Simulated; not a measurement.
The cost of calculations on C3H6F2O2S

C3H6F2O2S (SMILES CS(=O)COC(F)F) has 14 atoms, and is taken here as neutral and with spin multiplicity 1. A run at the CCSD(T)/def2-SVP level (146 basis functions) needed 35 s, on 4 threads of an Arm Neoverse V2. Every run below took under a minute.

Neighbour distances include: S–O 1.52 Å, C–S 1.83 to 1.87 Å, C–F 1.34 to 1.36 Å, C–O 1.39 to 1.40 Å. Single points, run with an electronic-structure code. Each one ran with 4 threads of an Arm Neoverse V2.

Method   Basis                       Energy (hartree)  Correlation energy (hartree)  Wall time  Notes
MP2      def2-TZVPP (343 functions)  −865.05200        −1.65938                      7.8 s      12 frozen orbitals
CCSD(T)  def2-SVP (146 functions)    −864.03396        −1.37537                      35 s       12 frozen orbitals

No cost ratio is given, since the runs differ in settings.

Another geometry was used too. Neighbour distances include: S–O 1.46 Å, C–S 1.84 to 1.89 Å, C–F 1.34 to 1.36 Å, C–O 1.36 to 1.40 Å. Single point, run with an electronic-structure code. Settings: def2-SVP (146 functions); no search from other starts. r²SCAN-D4 took 1.7 s on 4 threads of an Arm Neoverse V2. Result: energy −865.46231 hartree.

The CCSD(T)/def2-SVP run was launched with:
    dft run input.yaml --threads 4 --pin off --max-ram 7830MiB --events-out events.jsonl --progress --plain --runs-dir runs

Each time is the wall time of a single run on a shared host, where other jobs can slow it. The program was a development build of December 2026, and later builds may differ in speed. Unless noted, its times include a search for a lower state from other starts. Results belong to these settings; their convergence is not shown here.
